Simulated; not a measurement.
# InSnSi2H3: results and run times by method

InSnSi2H3 has 7 atoms, and is taken here with a charge of +1 and with spin multiplicity 2. A run at the CCSD(T)/def2-SVP level (103 basis functions) needed 49 s, on 2 threads of an Intel Xeon Platinum 8259CL (Cascade Lake). Every run below took under five minutes.

Neighbour distances: Sn–Si 2.59 to 3.07 Å, In–Si 3.00 Å, Si–Si 2.39 Å, Si–H 1.49 to 1.55 Å. Single points, run with an electronic-structure code. Settings: unrestricted; core potential. Each run used 2 threads of an Intel Xeon Platinum 8259CL (Cascade Lake).

| Method | Basis | Energy (hartree) | Correlation energy (hartree) | Wall time | Notes |
| --- | --- | --- | --- | --- | --- |
| PBE0 | def2-TZVPD (225 functions) | −984.77405 | – | 30 s | also forces |
| MP2 | def2-TZVPP (226 functions) | −982.76127 | −0.78016 | 1.7 min | 18 frozen orbitals |
| CCSD(T) | def2-SVP (103 functions) | −982.16198 | −0.39340 | 49 s | 18 frozen orbitals |

No ratio to PBE0/def2-TZVPD is drawn for MP2/def2-TZVPP or CCSD(T)/def2-SVP, since the runs differ in settings.

The CCSD(T)/def2-SVP run was launched with `dft run input.yaml --threads 2 --pin off --max-ram 4350MiB --events-out events.jsonl --progress --plain --runs-dir runs`.

Times are wall-clock times, each measured once on a shared host, where other jobs can slow it. The program was a development build of December 2026, and later builds may differ in speed. Unless noted, its times include a search for a lower state from other starts. The results hold for the settings shown, and need not be converged.
